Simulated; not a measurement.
# What PBE and PBE0 cost for Be6Te6

Be6Te6 has 12 atoms, and is taken here as neutral and with spin multiplicity 1. A run at the PBE0-D4/def2-SVP level (210 basis functions) took 26 s, on 4 threads of an Arm Neoverse N1. Every run below took under a minute.

Neighbour distances: Be–Te 2.26 to 2.64 Å, Be–Be 2.14 to 2.34 Å. Single points, computed with an electronic-structure code. Settings: def2-SVP (210 functions); no search from other starts; core potential. Each run used 4 threads of an Arm Neoverse N1.

| Method | Energy (hartree) | HOMO–LUMO gap (eV) | Wall time | Notes |
| --- | --- | --- | --- | --- |
| PBE-D4 | −1696.79138 | 0.03 | 14 s | started from an earlier run |
| PBE0-D4 | −1696.93415 | 1.31 | 26 s |  |

No ratio is drawn from the two times, since the runs differ in settings.

The PBE0-D4 run was launched with `dft run in.yaml --threads 4 --pin off --events-out ev --progress --plain --max-ram 6963MiB`.

Times are wall-clock times, each measured once on a shared host, where other jobs can slow it. The program was a development build of December 2026, and later builds may differ in speed. The results hold for the settings shown, and need not be converged.
